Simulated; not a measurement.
# Timings for BSi12O24: PBE, HSE06 and more

The system is a supercell of composition BSi12O24 with a charge of +3 per cell. A run at the HSE06 level (37 atoms, 1×1×1 shifted k mesh) needed 25 s, on one NVIDIA H100 GPU and 2 threads of an AMD EPYC 7R13 (Zen 3), building on an earlier run. Every run below took under a minute.

Cell: 37 atoms, edges of 7.453, 7.453 and 10.037 Å, angles of 70.3°, 70.3° and 71.3°, 12.99 Å³ per atom. Single points with forces, computed with an electronic-structure code. Settings: a 1×1×1 shifted k mesh; no spin polarisation. Hardware for each run: one NVIDIA H100 GPU and 2 threads of an AMD EPYC 7R13 (Zen 3).
- PBE (plane waves to 550 eV with PAW): 19 s; gap 4.17 eV, largest force 0.024 eV/Å
- r²SCAN (plane waves to 500 eV with PAW): 23 s; gap 4.89 eV, largest force 0.397 eV/Å
- HSE06 (plane waves to 420 eV with PAW; started from an earlier run; also populations and analysis of states): 25 s; gap 6.06 eV, largest force 0.517 eV/Å

No ratio to PBE is drawn for r²SCAN or HSE06, since the runs differ in settings.

Each time is the wall time of a single run on a shared host, where other jobs can slow it. Other jobs may have used the GPU too. The program was a development build of December 2026, and later builds may differ in speed. Gaps lie between the cell's highest filled and lowest empty level on the k mesh. The 1×1×1 mesh is coarse, and a denser one would cost more. The results hold for the settings shown, and need not be converged.
